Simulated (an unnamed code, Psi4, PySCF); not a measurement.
# What PBE and CCSD(T) cost for C2H6B

C2H6B (SMILES [BH3-]C=C) has 9 atoms, and is taken here with a charge of −1 and with spin multiplicity 1. A run at the CCSD(T)/def2-TZVPPD level (213 basis functions) took 59 s in the unnamed code, on 2 threads of an Arm Neoverse V1.

Neighbour distances: C–C 1.32 Å, B–C 1.62 Å, C–H 1.08 to 1.10 Å, B–H 1.23 Å. Single points, computed with Psi4 1.11. Settings: cc-pVDZ (72 functions).

| Method | Energy (hartree) | Correlation energy (hartree) | HOMO–LUMO gap (eV) | Notes |
| --- | --- | --- | --- | --- |
| M06-L | −104.64192 | – | 5.50 | also forces |
| HF | −103.86952 | – | 13.80 | also forces |
| B3LYP | −104.66254 | – | 6.80 |  |
| PBE0 | −104.51296 | – | 7.22 | also forces |
| MP2 | −104.26155 | −0.39202 | – | 3 frozen orbitals |
| CCSD | −104.30799 | −0.43847 | – | 3 frozen orbitals |

MP2 gives 89 % of the correlation energy of CCSD.

Another geometry was used too. Neighbour distances: C–C 1.42 Å, B–C 1.67 Å, C–H 1.19 to 1.20 Å, B–H 1.32 to 1.33 Å. Single points, run with PySCF 2.14.0. Hardware for each run: 1 thread of an AMD EPYC 7R43 (Zen 3).

| Method | Basis | Energy (hartree) | HOMO–LUMO gap (eV) | Notes |
| --- | --- | --- | --- | --- |
| MS2-D3(op) | BFD-VTZ (165 functions) | −17.80227 | 5.12 | core potential |
| G₀W₀@B3PW91 | TZP (177 functions) | – | 10.60 | density fitting with def2-universal-jkfit |

The GW gap is that between quasiparticle levels.

Another geometry was used too. Neighbour distances: C–C 1.34 Å, B–C 1.60 Å, C–H 1.09 to 1.10 Å, B–H 1.24 Å. Single points, computed with the unnamed code. Settings: def2-TZVPPD (213 functions). Each run used 2 threads of an Arm Neoverse V1.

| Method | Energy (hartree) | Correlation energy (hartree) | Wall time | Notes |
| --- | --- | --- | --- | --- |
| PBE-D4 | −104.54637 | – | 2.1 s |  |
| r²SCAN-D4 | −104.63102 | – | 3.7 s |  |
| B3LYP-D4 | −104.72878 | – | 3.1 s |  |
| CCSD(T) | −104.45214 | −0.54045 | 59 s | 3 frozen orbitals |

With matching settings and hardware, r²SCAN-D4 took about 1.8 times as long as PBE-D4, B3LYP-D4 about 1.5 times and CCSD(T) about 28 times.

The CCSD(T)/def2-TZVPPD run was launched with `dft run in.yaml --threads 2 --pin off --events-out ev --progress --plain --max-ram 4352MiB`.

Times are wall-clock times, each measured once on a shared host, where other jobs can slow it. The times of the unnamed code are those of a development build of December 2026. Unless noted, its times include a search for a lower state from other starts. Results belong to these settings; their convergence is not shown here.
